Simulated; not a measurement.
# BGeSiH6F: results and run times by method

BGeSiH6F (SMILES F[BH2-][GeH+][SiH3]) has 10 atoms, and is taken here as neutral and with spin multiplicity 1. A run at the r²SCAN-D4/def2-SVP level (108 basis functions) needed 1.7 s, on 2 threads of an Arm Neoverse V2. Every run below took under ten seconds.

Neighbour distances include: Ge–Si 2.40 Å, B–Ge 2.13 Å, B–F 1.43 Å, Ge–H 1.59 Å. Single points, computed with an electronic-structure code. Hardware for each run: 2 threads of an Arm Neoverse V2.
- r²SCAN-D4 (def2-SVP, 108 functions; no search from other starts): 1.7 s; energy −2494.23373 hartree
- HF (STO-3G, 43 functions): 0.18 s; energy −2463.24649 hartree

No ratio is drawn from the two times, since the runs differ in settings.

The r²SCAN-D4/def2-SVP run was launched with `dft run input.yaml --threads 2 --pin off --max-ram 4350MiB --events-out events.jsonl --progress --plain --runs-dir runs`.

Each time is the wall time of a single run on a shared host, where other jobs can slow it. The times of the program are those of a development build of December 2026. Unless noted, its times include a search for a lower state from other starts. Results belong to these settings; their convergence is not shown here.
